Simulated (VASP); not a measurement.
# NaCa3 at 2 levels of theory: results, times and hardware

The system is a crystal of composition NaCa3. A run at the r²SCAN level (4 atoms, 7×7×7 k mesh) needed 11 min in VASP, with 1 MPI rank on an Intel Xeon 6975P-C (Granite Rapids).

Cell: 4 atoms, space group I4/mmm, edges of 6.901 Å, angles of 133.7°, 133.7° and 67.6°, 42.23 Å³ per atom. Single points with forces and stress, computed with VASP 6.6.1. Settings: a 7×7×7 k mesh; no spin polarisation.
- PBEsol (plane waves to 500 eV with PAW (Ca_sv, Na_pv)): 4.3 min with 1 MPI rank on an Intel Xeon Platinum 8259CL (Cascade Lake); no gap, pressure −0.8 GPa
- r²SCAN (plane waves to 520 eV with PAW (Ca_sv, Na_pv)): 11 min with 1 MPI rank on an Intel Xeon 6975P-C (Granite Rapids); no gap, pressure 0.0 GPa

No ratio is drawn from the two times, since the runs differ in hardware and settings. The time of r²SCAN includes a first step with PBE, which took 2.4 min.

Each step of the r²SCAN run was launched with `mpirun -np 1 vasp_std > vasp.out`.

Times are wall-clock times, each measured once on a host shared with other jobs, which makes it rough. Results belong to these settings; their convergence is not shown here.
